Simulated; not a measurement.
# The cost of calculations on CHNaOSn

CHNaOSn (SMILES O=[C]([Na])[SnH]) has 5 atoms, and is taken here as neutral and with spin multiplicity 3, which need not be its ground state. A run at the r²SCAN-D4/def2-SVP level (74 basis functions) needed 5.4 s, on 1 thread of an Intel Xeon at 2.5 GHz (Skylake/Cascade Lake).

Neighbour distances: Sn–C 2.17 Å, Na–C 2.54 Å, C–O 1.20 Å, Sn–H 1.88 Å. Single points, computed with an electronic-structure code. Settings: unrestricted. Each run used 1 thread of an Intel Xeon at 2.5 GHz (Skylake/Cascade Lake).

| Method | Basis | Energy (hartree) | Wall time | Notes |
| --- | --- | --- | --- | --- |
| r²SCAN-D4 | def2-SVP (74 functions) | −490.31909 | 5.4 s | no search from other starts; core potential |
| HF | STO-3G (47 functions) | −6234.85806 | 3.9 s |  |

No cost ratio is given, since the runs differ in settings.

The r²SCAN-D4/def2-SVP run was launched with `dft run input.yaml --threads 1 --pin off --max-ram 2610MiB --events-out events.jsonl --progress --plain --runs-dir runs`.

Times are wall-clock times, each measured once on a shared host, where other jobs can slow it. The program was a development build of December 2026, and later builds may differ in speed. Unless noted, its times include a search for a lower state from other starts. The results hold for the settings shown, and need not be converged.
